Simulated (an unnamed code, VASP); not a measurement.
# LuScBr6: results and run times by method

The system is a crystal of composition LuScBr6. A relaxation of cell and atoms at the r²SCAN+rVV10 level (8 atoms, 4×4×4 k mesh) finished in 2.5 min in the unnamed code, on 4 threads of an AMD EPYC (Zen 3).

Starting cell: 8 atoms, space group Fm-3m, edges of 7.518 Å, angles of 120°, 120° and 90°, 37.55 Å³ per atom. Relaxation of cell and atoms, run with the unnamed code. Settings: plane waves to 500 eV with PAW; a 4×4×4 k mesh; no spin polarisation. r²SCAN+rVV10 took 2.5 min on 4 threads of an AMD EPYC (Zen 3). Result: relaxed volume 38.07 Å³/atom, gap 2.72 eV.

The cell is the same as at the start above. Single point with forces and stress, computed with VASP 6.6.1. Settings: plane waves to 600 eV with PAW (Br, Lu, Sc_sv); a 4×4×4 k mesh; no spin polarisation; PBEsol. Result: gap 2.31 eV, pressure 0.1 GPa.

The r²SCAN+rVV10 run was launched with `dft run input.yaml --threads 4 --pin off --max-ram 4608MiB --backend cpu --events-out ev --progress --plain --runs-dir out`.

Times are wall-clock times, each measured once on a shared host, where other jobs can slow it. The unnamed code was a development build of December 2026, and later builds may differ in speed. Gaps are read on the k mesh, which can miss the band edges. The results hold for the settings shown, and need not be converged.
